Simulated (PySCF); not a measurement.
# What ωB97X and PBE0 cost for C4H2ClO3

C4H2ClO3 (SMILES O=C1CC(Cl)=C([O-])O1) has 10 atoms, and is taken here with a charge of −1 and with spin multiplicity 1. An NMR calculation at the PBE0/pcSseg-1 level (153 basis functions) finished in 13 s in PySCF, on 1 thread of an Arm Neoverse V2. Every run below took under a minute.

Neighbour distances: C–Cl 1.74 Å, C–O 1.21 to 1.51 Å, C–C 1.38 to 1.52 Å, C–H 1.11 Å. NMR calculation, computed with PySCF 2.14.0 (with in-house routines). Settings: pcSseg-1 (153 functions); density fitting. PBE0 took 13 s on 1 thread of an Arm Neoverse V2. Result: mean C shielding 74.9 ppm, mean H shielding 28.45 ppm, HOMO–LUMO gap 5.20 eV.

The geometry is the same as above. Single point, run with PySCF 2.14.0 (with in-house routines). Settings: ma-def2-SVP (158 functions); density fitting. ωB97X-D3(BJ) took 7.5 s on 1 thread of an Arm Neoverse V2. Result: energy −839.27187 hartree, HOMO–LUMO gap 8.21 eV.

Times are wall-clock times, each measured once on a host shared with other jobs, which makes it rough. Results belong to these settings; their convergence is not shown here.
